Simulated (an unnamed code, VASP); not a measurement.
# Rb2WS4 at 2 levels of theory: results, times and hardware

The system is a periodic cell of composition Rb2WS4. A run at the r²SCAN level (28 atoms, 2×3×2 k mesh) took 11 min in VASP, on one NVIDIA H100 GPU and 4 MPI ranks on an AMD EPYC 7R13 (Zen 3).

Cell: 28 atoms, space group Pnma, edges of 9.625, 7.022 and 12.376 Å, angles of 90°, 29.87 Å³ per atom. Single point with forces, stress and field gradients, computed with VASP 6.6.1. Settings: plane waves to 440 eV with PAW (Rb_sv, S, W_sv); a 2×3×2 k mesh; no spin polarisation. r²SCAN took 11 min on one NVIDIA H100 GPU and 4 MPI ranks on an AMD EPYC 7R13 (Zen 3). Result: gap 2.18 eV, pressure 0.1 GPa, largest force 0.299 eV/Å.

The time of r²SCAN includes a first step with PBE, which took 5.5 min.

Starting cell: 28 atoms, space group Pnma, edges of 9.776, 7.091 and 12.589 Å, angles of 90°, 31.17 Å³ per atom. Relaxation of cell and atoms, computed with the unnamed code. Settings: plane waves to 420 eV with PAW; a 4×4×2 k mesh; no spin polarisation; PBE. Result: relaxed volume 32.61 Å³/atom, gap 2.01 eV.

Each step of the r²SCAN run was launched with `mpirun -np 4 vasp_std > vasp.out`.

Each time is the wall time of a single run on a shared host, where other jobs can slow it. Other jobs may have used the GPU too. Gaps are read on the k mesh, which can miss the band edges. Results belong to these settings; their convergence is not shown here.
